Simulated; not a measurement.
# Timings for BSiHOF2: r²SCAN and PBE0

BSiHOF2 (SMILES FBO[Si]F) has 6 atoms, and is taken here as neutral and with spin multiplicity 3, which need not be its ground state. A run at the PBE0/def2-TZVPD level (209 basis functions) needed 6.9 s, on 1 thread of an Intel Xeon 6975P-C (Granite Rapids). Every run below took under ten seconds.

Neighbour distances include: Si–F 1.65 Å, Si–O 1.68 Å, B–F 1.33 Å, B–O 1.35 Å. Single point, run with an electronic-structure code. Settings: def2-TZVPD (209 functions); unrestricted. PBE0 took 6.9 s on 1 thread of an Intel Xeon 6975P-C (Granite Rapids). Result: energy −589.63659 hartree.

Another geometry was used too. Neighbour distances include: Si–F 1.63 Å, Si–O 1.61 Å, B–F 1.33 Å, B–O 1.31 Å. Single point, run with an electronic-structure code. Settings: def2-SVP (79 functions); unrestricted; no search from other starts. r²SCAN-D4 took 2.2 s on 1 thread of an Intel Xeon 6975P-C (Granite Rapids). Result: energy −589.42147 hartree.

The PBE0/def2-TZVPD run was launched with `dft run input.yaml --threads 1 --pin off --max-ram 2610MiB --events-out events.jsonl --progress --plain --runs-dir runs`.

Times are wall-clock times, each measured once on a host shared with other jobs, which makes it rough. The times of the program are those of a development build of December 2026. Unless noted, its times include a search for a lower state from other starts. The results hold for the settings shown, and need not be converged.
